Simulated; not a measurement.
How long does CCSD(T) take for Si2H5SO3F?

Si2H5SO3F (SMILES O[SiH](O)S[SiH](O)F) has 12 atoms, and is taken here as neutral and with spin multiplicity 1. A run at the CCSD(T)/def2-TZVPP level (320 basis functions) needed 7.0 s, on one NVIDIA H100 GPU and 2 threads of an AMD EPYC 7R13 (Zen 3). Every run below took under ten seconds.

Neighbour distances include: Si–S 2.13 to 2.14 Å, Si–F 1.59 Å, Si–O 1.62 to 1.65 Å, Si–H 1.47 Å. Single points, computed with an electronic-structure code. Each one ran with one NVIDIA H100 GPU and 2 threads of an AMD EPYC 7R13 (Zen 3).

Method     Basis                       Energy (hartree)  Correlation energy (hartree)  HOMO–LUMO gap (eV)  Dipole (D)  Wall time  Notes
PBE-D4     def2-TZVPP (320 functions)  −1305.38618       –                             5.78                2.89        6.5 s      also forces
r²SCAN-D4  def2-TZVPP (320 functions)  −1305.96307       –                             6.47                2.91        6.0 s      also forces
B3LYP-D4   def2-TZVPP (320 functions)  −1306.25893       –                             7.46                2.92        3.8 s      also forces
PBE0-D4    def2-TZVPP (320 functions)  −1305.47473       –                             7.94                –           6.0 s
ωB97X-V    def2-TZVPP (320 functions)  −1305.92000       –                             12.36               –           4.0 s
B2PLYP     def2-TZVPP (320 functions)  −1305.62572       –                             –                   –           4.2 s      19 frozen orbitals
MP2        def2-QZVPP (588 functions)  −1304.37500       −1.50037                      –                   –           4.5 s      19 frozen orbitals
CCSD(T)    def2-TZVPP (320 functions)  −1304.29493       −1.46622                      –                   –           7.0 s      19 frozen orbitals

No ratio to PBE-D4/def2-TZVPP is drawn for the higher levels, because of different settings or a GPU on a shared host.

The CCSD(T)/def2-TZVPP run was launched with:
    dft run in.yaml --threads 2 --pin off --events-out ev --progress --plain --max-ram 32768MiB --backend cuda --devices 0, --max-vram 18GiB

Each time is the wall time of a single run on a shared host, where other jobs can slow it. Other jobs may have used the GPU too. The times of the program are those of a development build of December 2026. Unless noted, its times include a search for a lower state from other starts. Results belong to these settings; their convergence is not shown here.
